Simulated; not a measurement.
# How long does CCSD(T) take for C2H7AlSn?

C2H7AlSn (SMILES [AlH2][CH]=[CH][SnH3]) has 11 atoms, and is taken here as neutral and with spin multiplicity 1. A run at the CCSD(T)/def2-TZVPP level (252 basis functions) needed 3.4 min, on 4 threads of an Arm Neoverse V1.

Neighbour distances include: Sn–C 2.14 Å, Al–C 1.94 Å, C–C 1.34 Å, Sn–H 1.71 Å. Single points, computed with an electronic-structure code. Settings: core potential. Hardware for each run: 4 threads of an Arm Neoverse V1.

| Method | Basis | Energy (hartree) | Correlation energy (hartree) | HOMO–LUMO gap (eV) | Dipole (D) | Wall time | Notes |
| --- | --- | --- | --- | --- | --- | --- | --- |
| PBE-D4 | def2-TZVPP (252 functions) | −536.85719 | – | 3.56 | 0.20 | 3.0 s | also forces |
| r²SCAN-D4 | def2-TZVPP (252 functions) | −537.11340 | – | 3.99 | 0.21 | 6.0 s | also forces |
| PBE0-D4 | def2-TZVPP (252 functions) | −536.90465 | – | 5.53 | – | 3.4 s |  |
| ωB97M-V | def2-TZVPP (252 functions) | −536.99348 | – | 9.39 | 0.20 | 14 s | also forces |
| ωB97X-V | def2-TZVPP (252 functions) | −537.03257 | – | 9.76 | – | 9.5 s |  |
| B2PLYP | def2-TZVPP (252 functions) | −536.70726 | – | – | – | 6.5 s | 11 frozen orbitals |
| MP2 | def2-QZVPP (476 functions) | −536.03898 | −0.97865 | – | – | 24 s | 11 frozen orbitals |
| CCSD(T) | def2-TZVPP (252 functions) | −535.85800 | −0.81008 | – | – | 3.4 min | 11 frozen orbitals |

With matching settings and hardware, r²SCAN-D4/def2-TZVPP took about 2.0 times as long as PBE-D4/def2-TZVPP, and ωB97M-V/def2-TZVPP about 4.7 times. No ratio to PBE-D4/def2-TZVPP is drawn for the other higher levels, since the runs differ in settings.

The CCSD(T)/def2-TZVPP run was launched with `dft run in.yaml --threads 4 --pin off --events-out ev --progress --plain --max-ram 10444MiB`.

Each time is the wall time of a single run on a host shared with other jobs, which makes it rough. The times of the program are those of a development build of December 2026. Unless noted, its times include a search for a lower state from other starts. The results hold for the settings shown, and need not be converged.
